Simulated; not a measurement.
# BSiH5O3 at 3 levels of theory: results, times and hardware

BSiH5O3 (SMILES OBO[SiH2]O) has 10 atoms, and is taken here as neutral and with spin multiplicity 1. A run at the CCSD(T)/def2-SVP level (99 basis functions) needed 6.9 s, on 2 threads of an Arm Neoverse V1. Every run below took under ten seconds.

Neighbour distances include: Si–O 1.65 to 1.66 Å, B–O 1.35 to 1.37 Å, Si–H 1.49 Å, O–H 0.96 Å. Single points, computed with an electronic-structure code. Each run used 2 threads of an Arm Neoverse V1.

| Method | Basis | Energy (hartree) | Correlation energy (hartree) | Wall time | Notes |
| --- | --- | --- | --- | --- | --- |
| MP2 | def2-TZVPP (236 functions) | −542.38366 | −0.93334 | 4.5 s | 9 frozen orbitals |
| CCSD(T) | def2-SVP (99 functions) | −541.81055 | −0.78654 | 6.9 s | 9 frozen orbitals |

No ratio is drawn from the two times, since the runs differ in settings.

Another geometry was used too. Neighbour distances include: Si–O 1.62 Å, B–O 1.34 Å, Si–H 1.46 Å, O–H 0.95 to 0.96 Å. Single point, computed with an electronic-structure code. Settings: def2-SVP (99 functions); no search from other starts. r²SCAN-D4 took 1.8 s on 2 threads of an Arm Neoverse V1. Result: energy −542.75426 hartree, HOMO–LUMO gap 7.98 eV.

The CCSD(T)/def2-SVP run was launched with `dft run input.yaml --threads 2 --pin off --max-ram 5220MiB --events-out events.jsonl --progress --plain --runs-dir runs`.

Each time is the wall time of a single run on a host shared with other jobs, which makes it rough. The times of the program are those of a development build of December 2026. Unless noted, its times include a search for a lower state from other starts. The results hold for the settings shown, and need not be converged.
